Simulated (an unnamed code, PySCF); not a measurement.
# What r²SCAN cost for C2H2N

C2H2N (SMILES [CH]=[N+]=[CH-]) has 5 atoms, and is taken here as neutral and with spin multiplicity 2.

Neighbour distances: C–N 1.22 Å, C–H 1.06 Å. Single points, computed with the unnamed code. Settings: unrestricted. Each one ran with 1 thread of an Intel Xeon at 2.5 GHz (Skylake/Cascade Lake).

| Method | Basis | Energy (hartree) | Wall time | Notes |
| --- | --- | --- | --- | --- |
| r²SCAN-D4 | def2-SVP (52 functions) | −131.82580 | 5.7 s | no search from other starts |
| HF | STO-3G (17 functions) | −129.48219 | 2.5 s |  |

No ratio is drawn from the two times, since the runs differ in settings. ⟨S²⟩ of the unrestricted determinant reaches 1.54, against 0.75 for a pure spin state. A busy host probably lengthened the runs of r²SCAN-D4/def2-SVP and HF/STO-3G.

Neighbour distances: C–N 1.22 Å, C–H 1.06 Å. Single point, computed with PySCF 2.14.0 (with in-house routines). Settings: def2-TZVP (105 functions); unrestricted; density fitting; M06-2X on 1 thread of an Arm Neoverse V1. Result: energy −131.97220 hartree, dipole 1.90 D.

The r²SCAN-D4/def2-SVP run was launched with `dft run input.yaml --threads 1 --pin off --max-ram 2610MiB --events-out events.jsonl --progress --plain --runs-dir runs`.

Each time is the wall time of a single run on a shared host, where other jobs can slow it. The unnamed code was a development build of December 2026, and later builds may differ in speed. Unless noted, its times include a search for a lower state from other starts. The results hold for the settings shown, and need not be converged.
